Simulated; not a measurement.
Ge2H3: results and run times by method

Ge2H3 has 5 atoms, and is taken here with a charge of +1 and with spin multiplicity 1. A run at the CCSDT(Q)/cc-pVDZ level (69 basis functions) took 11 s, on 1 thread of an Arm Neoverse V2. Every run below took under a minute.

Neighbour distances: Ge–Ge 2.41 Å, Ge–H 1.55 to 1.60 Å. Single points, run with an electronic-structure code. Settings: cc-pVDZ (69 functions). Hardware for each run: 1 thread of an Arm Neoverse V2.

Method    Energy (hartree)  Correlation energy (hartree)  Wall time  Notes
PBE       −4154.74760       –                             18 s       unrestricted
r²SCAN    −4155.35157       –                             38 s       unrestricted; also forces
HF        −4152.09101       –                             6.0 s      unrestricted
B3LYP     −4155.48229       –                             6.5 s      unrestricted
PBE0      −4154.85690       –                             15 s       unrestricted; also forces
ωB97X-V   −4154.99872       –                             18 s       unrestricted
PBE-QIDH  −4154.07596       –                             11 s       28 frozen orbitals; unrestricted
MP2       −4152.22783       −0.13682                      10 s       28 frozen orbitals; unrestricted; also forces
RPA@PBE   −4152.36574       −0.31542                      21 s       28 frozen orbitals; unrestricted
CCSD(T)   −4152.27765       −0.19065                      5.5 s      28 frozen orbitals; also forces
CCSDT(Q)  −4152.27891       −0.19191                      11 s       28 frozen orbitals

No ratio to PBE is drawn for the higher levels, because of different settings or searches for a lower state. ⟨S²⟩ of the unrestricted determinant reaches 0.48, against 0.00 for a pure spin state. CCSDT(Q) lies 1.26 millihartree below CCSD(T).

The CCSDT(Q) run was launched with:
    dft run in.yaml --threads 1 --pin off --events-out ev --progress --plain --max-ram 2393MiB

Times are wall-clock times, each measured once on a host shared with other jobs, which makes it rough. The times of the program are those of a development build of December 2026. Unless noted, its times include a search for a lower state from other starts. Results belong to these settings; their convergence is not shown here.
